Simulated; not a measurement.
# InGeCl3: results and run times by method

The system is a crystal of composition InGeCl3. A relaxation of cell and atoms at the r²SCAN+rVV10 level (10 atoms, 4×4×4 k mesh) finished in 3.0 min, on 4 threads of an Arm Neoverse V1. Every run below took under ten minutes.

Starting cell: 10 atoms, space group R3c, edges of 7.291 Å, angles of 62.5°, 28.92 Å³ per atom. Relaxation of cell and atoms, computed with an electronic-structure code. Settings: plane waves to 500 eV with PAW; a 4×4×4 k mesh; no spin polarisation. r²SCAN+rVV10 took 3.0 min on 4 threads of an Arm Neoverse V1. Result: relaxed volume 28.42 Å³/atom, gap 3.50 eV.

Starting cell: 10 atoms, space group R3c, edges of 7.827 Å, angles of 60.5°, 34.31 Å³ per atom. Relaxation of cell and atoms, computed with an electronic-structure code. Settings: plane waves to 420 eV with PAW; a 6×6×6 k mesh; no spin polarisation. PBE took 6.1 min on 1 thread of an Arm Neoverse V2. Result: relaxed volume 35.93 Å³/atom, gap 3.47 eV.

The r²SCAN+rVV10 run was launched with `dft run input.yaml --threads 4 --pin off --max-ram 4608MiB --backend cpu --events-out ev --progress --plain --runs-dir out`.

Each time is the wall time of a single run on a host shared with other jobs, which makes it rough. The program was a development build of December 2026, and later builds may differ in speed. Gaps are read on the k mesh, which can miss the band edges. Results belong to these settings; their convergence is not shown here.
